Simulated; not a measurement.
# CH3GaS at 3 levels of theory: results, times and hardware

CH3GaS (SMILES C[S][Ga]) has 6 atoms, and is taken here as neutral and with spin multiplicity 1. A run at the CCSD(T)/def2-TZVPP level (163 basis functions) took 32 s, on 2 threads of an Arm Neoverse V1. Every run below took under a minute.

Neighbour distances: Ga–S 2.34 Å, C–S 1.86 Å, C–H 1.11 Å. Single points, run with an electronic-structure code. Hardware for each run: 2 threads of an Arm Neoverse V1.

| Method | Basis | Energy (hartree) | Correlation energy (hartree) | HOMO–LUMO gap (eV) | Dipole (D) | Wall time | Notes |
| --- | --- | --- | --- | --- | --- | --- | --- |
| PBE0 | def2-TZVPD (164 functions) | −2362.56917 | – | 4.61 | 1.79 | 3.9 s | also forces |
| CCSD(T) | def2-TZVPP (163 functions) | −2361.05631 | −0.60779 | – | – | 32 s | 15 frozen orbitals |

No ratio is drawn from the two times, since the runs differ in settings.

Another geometry was used too. Neighbour distances: Ga–S 2.35 Å, C–S 1.84 Å, C–H 1.08 to 1.09 Å. Single point, computed with an electronic-structure code. Settings: def2-SVP (79 functions); no search from other starts. r²SCAN-D4 took 1.1 s on 2 threads of an Arm Neoverse V1. Result: energy −2362.51835 hartree.

The CCSD(T)/def2-TZVPP run was launched with `dft run input.yaml --threads 2 --pin off --max-ram 4350MiB --events-out events.jsonl --progress --plain --runs-dir runs`.

Times are wall-clock times, each measured once on a shared host, where other jobs can slow it. The program was a development build of December 2026, and later builds may differ in speed. Unless noted, its times include a search for a lower state from other starts. The results hold for the settings shown, and need not be converged.
